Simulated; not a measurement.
# How long does CCSD(T) take for CAuLiO?

CAuLiO (SMILES O=[C+][Li-][Au]) has 4 atoms, and is taken here as neutral and with spin multiplicity 1. A run at the CCSD(T)/def2-TZVPP level (137 basis functions) took 54 s, on 1 thread of an Arm Neoverse V2. Every run below took under a minute.

Neighbour distances: Li–Au 2.33 Å, C–O 1.13 Å, Li–C 2.08 Å. Single points, run with an electronic-structure code. Settings: core potential. Hardware for each run: 1 thread of an Arm Neoverse V2.

| Method | Basis | Energy (hartree) | Correlation energy (hartree) | HOMO–LUMO gap (eV) | Dipole (D) | Wall time | Notes |
| --- | --- | --- | --- | --- | --- | --- | --- |
| PBE0 | def2-TZVPD (137 functions) | −256.51273 | – | 3.80 | 5.45 | 3.9 s | also forces |
| CCSD(T) | def2-TZVPP (137 functions) | −256.09449 | −1.04480 | – | – | 54 s | 2 frozen orbitals |

No cost ratio is given, since the runs differ in settings.

The CCSD(T)/def2-TZVPP run was launched with `dft run input.yaml --threads 1 --pin off --max-ram 2610MiB --events-out events.jsonl --progress --plain --runs-dir runs`.

Each time is the wall time of a single run on a shared host, where other jobs can slow it. The program was a development build of December 2026, and later builds may differ in speed. Unless noted, its times include a search for a lower state from other starts. Results belong to these settings; their convergence is not shown here.
